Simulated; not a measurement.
# InSi17N24H: results and run times by method

The system is a supercell of composition InSi17N24H with a charge of −1 per cell. A run at the HSE06 level (43 atoms, 1×1×1 shifted k mesh) finished in 70 s, on 8 threads of an Arm Neoverse V1, building on an earlier run.

Cell: 43 atoms, edges of 7.663, 7.663 and 8.778 Å, angles of 90°, 90° and 120°, 10.38 Å³ per atom. Single points with forces, computed with an electronic-structure code. Settings: spin-polarised; total moment held. Each run used 8 threads of an Arm Neoverse V1.
- PBE (plane waves to 420 eV with PAW (an earlier set); 2×2×2 shifted mesh; started from an earlier run; also populations, field gradients and analysis of states): 20 s; gap 1.01 eV, largest force 0.176 eV/Å, net moment 1.00 μB
- r²SCAN (plane waves to 500 eV with PAW (an earlier set); 1×1×1 shifted mesh): 13 s; gap 1.92 eV, largest force 0.209 eV/Å, net moment 1.00 μB
- HSE06 (plane waves to 420 eV with PAW (an earlier set); 1×1×1 shifted mesh; started from an earlier run; also populations, field gradients and analysis of states): 70 s; gap 2.66 eV, largest force 0.287 eV/Å, net moment 1.00 μB

No ratio to PBE is drawn for r²SCAN or HSE06, since the runs differ in settings.

The HSE06 run was launched with `dft run input.yaml --threads 8 --pin off --max-ram 18841MiB --backend cpu --events-out ev --progress --plain --runs-dir out`.

Each time is the wall time of a single run on a host shared with other jobs, which makes it rough. The program was a development build of December 2026, and later builds may differ in speed. With spin, its times can include a search for a lower state. Gaps lie between the cell's highest filled and lowest empty level on the k mesh. The 1×1×1 mesh is coarse, and a denser one would cost more. The results hold for the settings shown, and need not be converged.
